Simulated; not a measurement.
# Timings for Al48O71Cl: r²SCAN and HSE06

The system is a supercell of composition Al48O71Cl with a charge of −1 per cell. A run at the HSE06 level (120 atoms, 1×1×1 shifted k mesh) needed 63 s, on one NVIDIA H100 GPU and 4 threads of an AMD EPYC 7R13 (Zen 3). Every run below took under five minutes.

Cell: 120 atoms, edges of 9.548, 9.548 and 13.014 Å, angles of 90°, 90° and 120°, 8.56 Å³ per atom. Single points with forces, populations and analysis of states, run with an electronic-structure code. Settings: a 1×1×1 shifted k mesh; no spin polarisation; symmetry off. Hardware for each run: one NVIDIA H100 GPU and 4 threads of an AMD EPYC 7R13 (Zen 3).
- r²SCAN (plane waves to 500 eV with PAW): 21 s; gap 0.57 eV, largest force 0.137 eV/Å
- HSE06 (plane waves to 420 eV with PAW; also fields on a grid): 63 s; gap 0.80 eV, largest force 0.144 eV/Å

No ratio is drawn from the two times, since the runs differ in settings. At one k point in this cell, the results of HSE06 may be off.

The HSE06 run was launched with `dft run in.yaml --threads 4 --pin off --max-ram 61750MiB --runs-dir r --events-out ev --progress --plain --backend cuda --devices 0, --max-vram 37GiB`.

Times are wall-clock times, each measured once on a shared host, where other jobs can slow it. Other jobs may have used the GPU too. The program was a development build of December 2026, and later builds may differ in speed. Gaps lie between the cell's highest filled and lowest empty level on the k mesh. The 1×1×1 mesh is coarse, and a denser one would cost more. Results belong to these settings; their convergence is not shown here.
